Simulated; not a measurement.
AlH2OI: results and run times by method

AlH2OI has 5 atoms, and is taken here with a charge of +1 and with spin multiplicity 2. A run at the CCSD(T)/def2-TZVPP level (151 basis functions) needed 81 s, on 2 threads of an Intel Xeon Platinum 8375C (Ice Lake). Every run below took under five minutes.

Neighbour distances: Al–I 2.47 Å, Al–O 1.69 Å, Al–H 1.57 Å, O–H 0.96 Å. Single points, computed with an electronic-structure code. Settings: unrestricted; core potential. Each one ran with 2 threads of an Intel Xeon Platinum 8375C (Ice Lake).

Method     Basis                       Energy (hartree)  Correlation energy (hartree)  Wall time  Notes
PBE-D4     def2-TZVPP (151 functions)  −616.12929        –                             9.0 s
r²SCAN-D4  def2-TZVPP (151 functions)  −616.40796        –                             16 s
B3LYP-D4   def2-TZVPP (151 functions)  −616.47673        –                             13 s
PBE0-D4    def2-TZVPP (151 functions)  −616.17048        –                             9.5 s
ωB97M-V    def2-TZVPP (151 functions)  −616.29409        –                             20 s
B2PLYP     def2-TZVPP (151 functions)  −616.02125        –                             14 s       10 frozen orbitals
MP2        def2-QZVPP (269 functions)  −615.41657        −0.97183                      50 s       10 frozen orbitals
CCSD(T)    def2-TZVPP (151 functions)  −615.21853        −0.78629                      81 s       10 frozen orbitals

No ratio to PBE-D4/def2-TZVPP is drawn for the higher levels, because of different settings or searches for a lower state.

The CCSD(T)/def2-TZVPP run was launched with:
    dft run in.yaml --threads 2 --pin off --events-out ev --progress --plain --max-ram 4352MiB

Each time is the wall time of a single run on a shared host, where other jobs can slow it. The program was a development build of December 2026, and later builds may differ in speed. Unless noted, its times include a search for a lower state from other starts. The results hold for the settings shown, and need not be converged.
